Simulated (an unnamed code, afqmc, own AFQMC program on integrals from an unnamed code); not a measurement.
BNH: results and run times by method

BNH has 3 atoms, and is taken here as neutral and with spin multiplicity 4, which need not be its ground state. A run at the CCSD(T)/def2-QZVPP level (144 basis functions) finished in 43 s in the unnamed code, on 4 threads of an Arm Neoverse V1.

Neighbour distances: B–N 1.47 Å, N–H 1.03 Å. The geometry need not be a minimum. Single points, computed with the unnamed code.

Method         Basis                       Energy (hartree)  Correlation energy (hartree)  Wall time  Hardware                                           Notes
LDA            cc-pVDZ (33 functions)      −79.19435         –                             0.90 s     1 thread, Arm Neoverse V1                          unrestricted
PBE            cc-pVDZ (33 functions)      −79.84551         –                             2.8 s      1 thread, Arm Neoverse V1                          unrestricted
r²SCAN         cc-pVDZ (33 functions)      −79.91612         –                             4.6 s      1 thread, Arm Neoverse V1                          unrestricted
HF             cc-pVDZ (33 functions)      −79.53874         –                             0.89 s     1 thread, Arm Neoverse V1                          unrestricted
B3LYP          cc-pVDZ (33 functions)      −79.95661         –                             0.81 s     1 thread, Arm Neoverse V1                          unrestricted
PBE0           cc-pVDZ (33 functions)      −79.85731         –                             1.2 s      1 thread, Arm Neoverse V1                          unrestricted
ωB97M-V        cc-pVDZ (33 functions)      −79.91627         –                             3.0 s      1 thread, Arm Neoverse V1                          unrestricted
B2PLYP         cc-pVDZ (33 functions)      −79.87058         –                             1.6 s      1 thread, Arm Neoverse V1                          2 frozen orbitals; unrestricted
MP2            6-31G (20 functions)        −79.59748         −0.10138                      0.48 s     1 thread, Arm Neoverse V1                          2 frozen orbitals; unrestricted; also forces
RPA@PBE        cc-pVDZ (33 functions)      −79.83973         −0.31655                      3.6 s      1 thread, Arm Neoverse V1                          2 frozen orbitals; unrestricted
MRCISD+Q(5,5)  cc-pVDZ (33 functions)      −79.73245         –                             1.3 s      1 thread, Arm Neoverse V1                          frozen core; restricted open-shell
CCSD(T)        cc-pVDZ (33 functions)      −79.73336         −0.19462                      3.5 s      1 thread, Arm Neoverse V1                          2 frozen orbitals; unrestricted; also forces
CCSD(T)        def2-TZVPP (76 functions)   −79.80287         −0.24020                      8.5 s      1 × NVIDIA H100 + 1 thread, AMD EPYC 7R13 (Zen 3)  2 frozen orbitals; unrestricted
CCSD(T)        def2-QZVPP (144 functions)  −79.82151         −0.25517                      43 s       4 threads, Arm Neoverse V1                         2 frozen orbitals; unrestricted
BCCD(T)        cc-pVDZ (33 functions)      −79.73331         −0.19457                      2.1 s      1 thread, Arm Neoverse V1                          2 frozen orbitals; unrestricted
CCSDT          6-31G* (32 functions)       −79.71751         −0.18974                      3.2 s      1 thread, Arm Neoverse V1                          2 frozen orbitals; unrestricted; no search from other starts
CCSDT(Q)       cc-pVDZ (33 functions)      −79.73476         −0.19602                      11 s       1 thread, Arm Neoverse V1                          2 frozen orbitals; unrestricted
CCSDTQ         6-31G (20 functions)        −79.61862         −0.12426                      34 s       1 thread, Arm Neoverse V1                          2 frozen orbitals; restricted open-shell
full CI        6-31G (20 functions)        −79.61863         –                             1.7 min    1 thread, Arm Neoverse V1                          2 frozen orbitals; restricted open-shell

No ratio to PBE/cc-pVDZ is drawn for the higher levels, because of different hardware or settings or searches for a lower state. CCSDT(Q)/cc-pVDZ lies 1.40 millihartree below CCSD(T)/cc-pVDZ.

The geometry is the same as above. Single point, run with afqmc (an in-house AFQMC program). Settings: cc-pVDZ (33 functions); unrestricted; 9 correlated electrons; integrals made beforehand. AFQMC/HF (phaseless, with the HF trial state; statistical error 1.64 millihartree) result: energy −79.73531 hartree.

The CCSD(T)/def2-QZVPP run was launched with:
    dft run in.yaml --threads 4 --pin off --events-out ev --progress --plain --max-ram 9574MiB

Each time is the wall time of a single run on a host shared with other jobs, which makes it rough. Other jobs may have used the GPU too. The unnamed code was a development build of December 2026, and later builds may differ in speed. Unless noted, its times include a search for a lower state from other starts. The results hold for the settings shown, and need not be converged.
